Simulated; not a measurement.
# Timings for CH8GeN2: LDA, CCSD(T) and more

CH8GeN2 (SMILES C[NH][GeH2][NH2]) has 12 atoms, and is taken here as neutral and with spin multiplicity 1. A run at the CCSD(T)/def2-TZVPP level (253 basis functions) took 53 s, on 4 threads of an Intel Xeon 6975P-C (Granite Rapids). Every run below took under a minute.

Neighbour distances include: Ge–N 1.83 Å, C–N 1.45 Å, Ge–H 1.55 Å, N–H 1.01 Å. Single points, computed with an electronic-structure code. Hardware for each run: 4 threads of an Intel Xeon 6975P-C (Granite Rapids).

| Method | Basis | Energy (hartree) | Correlation energy (hartree) | HOMO–LUMO gap (eV) | Dipole (D) | Wall time | Notes |
| --- | --- | --- | --- | --- | --- | --- | --- |
| LDA | def2-TZVPP (253 functions) | −2225.02933 | – | 4.96 | – | 0.75 s |  |
| revPBE-D4 | def2-TZVPP (253 functions) | −2229.31469 | – | 5.14 | – | 1.1 s |  |
| B97M-V | def2-TZVPP (253 functions) | −2229.09622 | – | 5.67 | – | 4.3 s |  |
| r²SCAN-D4 | def2-TZVPP (253 functions) | −2229.40524 | – | 5.84 | 0.30 | 2.3 s | also forces |
| CAM-B3LYP-D4 | def2-TZVPP (253 functions) | −2229.55734 | – | 9.51 | – | 2.1 s |  |
| HSE06-D4 | def2-TZVPP (253 functions) | −2229.05742 | – | 6.50 | – | 2.0 s |  |
| PBE0-D4 | def2-TZVPP (253 functions) | −2229.06598 | – | 7.28 | – | 1.6 s |  |
| B2PLYP | def2-TZVPP (253 functions) | −2229.00513 | – | – | – | 2.9 s | 12 frozen orbitals |
| MP2 | def2-QZVPP (500 functions) | −2228.09496 | −1.17686 | – | – | 14 s | 12 frozen orbitals |
| RPA@PBE | def2-TZVPP (253 functions) | −2228.21866 | −1.41047 | – | – | 3.1 s | 12 frozen orbitals |
| CCSD(T) | def2-TZVPP (253 functions) | −2227.80637 | −0.93819 | – | – | 53 s | 12 frozen orbitals |

At the same numerical settings on the same kind of machine, B2PLYP/def2-TZVPP took about 2.5 times as long as revPBE-D4/def2-TZVPP, RPA@PBE/def2-TZVPP about 2.7 times and CCSD(T)/def2-TZVPP about 46 times. No ratio to revPBE-D4/def2-TZVPP is drawn for r²SCAN-D4/def2-TZVPP or MP2/def2-QZVPP, since the runs differ in settings.

The CCSD(T)/def2-TZVPP run was launched with `dft run in.yaml --threads 4 --pin off --events-out ev --progress --plain --max-ram 10444MiB`.

Times are wall-clock times, each measured once on a host shared with other jobs, which makes it rough. The program was a development build of December 2026, and later builds may differ in speed. Unless noted, its times include a search for a lower state from other starts. Results belong to these settings; their convergence is not shown here.
